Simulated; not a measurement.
# The cost of calculations on Ge3As2

The system is a crystal of composition Ge3As2. A run at the r²SCAN level (5 atoms, 8×8×6 k mesh) took 97 s, on 1 thread of an AMD EPYC 7R43 (Zen 3). Every run below took under five minutes.

Cell: 5 atoms, space group Pm, edges of 5.131, 3.768 and 6.068 Å, angles of 90°, 104.7° and 90°, 22.70 Å³ per atom. Single points with forces and stress, run with an electronic-structure code. Settings: an 8×8×6 k mesh; no spin polarisation. Hardware for each run: 1 thread of an AMD EPYC 7R43 (Zen 3).
- PBE (plane waves to 420 eV with PAW; also bands on a path, DOS, Bader charges and populations): 3.8 min; no gap, pressure 0.0 GPa, largest force 0.004 eV/Å
- r²SCAN (plane waves to 500 eV with PAW): 97 s; no gap, pressure −2.0 GPa, largest force 0.303 eV/Å

No cost ratio is given, since the runs differ in settings.

The r²SCAN run was launched with `dft run input.yaml --threads 1 --pin off --max-ram 2560MiB --backend cpu --events-out ev --progress --plain --runs-dir out`.

Each time is the wall time of a single run on a shared host, where other jobs can slow it. The times of the program are those of a development build of December 2026. Results belong to these settings; their convergence is not shown here.
